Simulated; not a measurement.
# Timings for Hf33O64: PBEsol and HSE06

The system is a supercell of composition Hf33O64 with a charge of −1 per cell. A run at the HSE06 level (97 atoms, 1×1×1 shifted k mesh) took 1.9 min, on one NVIDIA GB200 GPU and 8 threads of an Arm Neoverse V2. Every run below took under five minutes.

Cell: 97 atoms, edges of 10.192, 10.353 and 10.541 Å, angles of 90°, 99.6° and 90°, 11.31 Å³ per atom. Single point with forces, populations and analysis of states, computed with an electronic-structure code. Settings: plane waves to 420 eV with PAW; a 1×1×1 shifted k mesh; spin-polarised; symmetry off. HSE06 took 1.9 min on one NVIDIA GB200 GPU and 8 threads of an Arm Neoverse V2. Result: gap 0.87 eV, largest force 0.522 eV/Å, net moment 1.00 μB.

The forces show that the atoms are well away from equilibrium.

Starting cell: 97 atoms, edges of 10.192, 10.353 and 10.541 Å, angles of 90°, 99.6° and 90°, 11.31 Å³ per atom. Its atoms' positions may differ from those above. Relaxation of the atoms, run with an electronic-structure code. Further output: populations. Settings: plane waves to 420 eV with PAW; a 1×1×1 shifted k mesh; spin-polarised; symmetry off. PBEsol took 18 s on one NVIDIA GB200 GPU and 8 threads of an Arm Neoverse V2. Result: gap 0.22 eV, net moment 1.00 μB.

The HSE06 run was launched with `dft run in.yaml --threads 8 --pin off --max-ram 118750MiB --runs-dir r --events-out ev --progress --plain --backend cuda --devices 0, --max-vram 170GiB`.

Each time is the wall time of a single run on a host shared with other jobs, which makes it rough. Other jobs may have used the GPU too. The times of the program are those of a development build of December 2026. With spin, its times can include a search for a lower state. Gaps lie between the cell's highest filled and lowest empty level on the k mesh. Results belong to these settings; their convergence is not shown here.
